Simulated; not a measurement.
# C60H22S20 at 6 levels of theory: results, times and hardware

C60H22S20 (SMILES c1cc2sc(-c3cc4sc(-c5cc6sc(-c7cc8sc(-c9cc%10sc(-c%11cc%12sc(-c%13cc%14sc(-c%15cc%16sc(-c%17cc%18sc(-c%19cc%20sccc%20s%19)cc%18s%17)cc%16s%15)cc%14s%13)cc%12s%11)cc%10s9)cc8s7)cc6s5)cc4s3)cc2s1) has 102 atoms, and is taken here as neutral and with spin multiplicity 1. A run at the PBE0-D4/def2-SVP level (1310 basis functions) took 19 s, on one NVIDIA H100 GPU and 11 threads of an AMD EPYC 7R13 (Zen 3), building on an earlier run.

Neighbour distances: C–S 1.74 to 1.77 Å, C–C 1.38 to 1.44 Å, C–H 1.10 Å. Single points, computed with an electronic-structure code. Settings: no search from other starts; density fitting. Each run used one NVIDIA H100 GPU and 11 threads of an AMD EPYC 7R13 (Zen 3).

| Method | Basis | Energy (hartree) | HOMO–LUMO gap (eV) | Dipole (D) | Wall time | Notes |
| --- | --- | --- | --- | --- | --- | --- |
| LDA | def2-SVP (1310 functions) | −10211.40634 | 1.26 | 1.06 | 13 s | started from an earlier run; also forces |
| PBE-D4 | def2-SVP (1310 functions) | −10253.43865 | 1.26 | – | 6.5 s | started from an earlier run |
| r²SCAN-D4 | def2-SVP (1310 functions) | −10257.65974 | 1.35 | – | 8.0 s | started from an earlier run |
| HF | 6-31G (844 functions) | −10233.19627 | 6.39 | – | 12 s |  |
| B3LYP-D4 | 6-31G (844 functions) | −10262.38563 | 2.15 | – | 17 s |  |
| PBE0-D4 | def2-SVP (1310 functions) | −10254.13843 | 2.38 | 1.03 | 19 s | started from an earlier run; also forces |

No ratio to PBE-D4/def2-SVP is drawn for r²SCAN-D4/def2-SVP, B3LYP-D4/6-31G or PBE0-D4/def2-SVP, because of different settings or a start from an earlier run.

The PBE0-D4/def2-SVP run was launched with `dft run in.yaml --threads 11 --pin off --events-out ev --progress --plain --max-ram 166912MiB --backend cuda --devices 0, --max-vram 75GiB`.

Each time is the wall time of a single run on a shared host, where other jobs can slow it. The times of the program are those of a development build of December 2026. Results belong to these settings; their convergence is not shown here.
